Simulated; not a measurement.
# CH4FGeIn: results and run times by method

CH4FGeIn has 8 atoms, and is taken here as neutral and with spin multiplicity 1. A run at the r²SCAN-D4/def2-SVP level (106 basis functions) needed 1.4 s, on 2 threads of an Intel Xeon Platinum 8488C (Sapphire Rapids).

Neighbour distances: In–F 2.31 Å, Ge–F 2.15 Å, Ge–C 2.05 Å, C–H 1.09 Å. No bond of normal length joins CH3FGeIn and H, which come within 1.93 Å. Single points, run with an electronic-structure code. Each run used 2 threads of an Intel Xeon Platinum 8488C (Sapphire Rapids).

| Method | Basis | Energy (hartree) | HOMO–LUMO gap (eV) | Wall time | Notes |
| --- | --- | --- | --- | --- | --- |
| r²SCAN-D4 | def2-SVP (106 functions) | −2407.15594 | 3.14 | 1.4 s | no search from other starts; core potential |
| HF | STO-3G (59 functions) | −7872.30655 | – | 1.0 s |  |

No cost ratio is given, since the runs differ in settings.

The r²SCAN-D4/def2-SVP run was launched with `dft run input.yaml --threads 2 --pin off --max-ram 4350MiB --events-out events.jsonl --progress --plain --runs-dir runs`.

Each time is the wall time of a single run on a shared host, where other jobs can slow it. The times of the program are those of a development build of December 2026. Unless noted, its times include a search for a lower state from other starts. The results hold for the settings shown, and need not be converged.
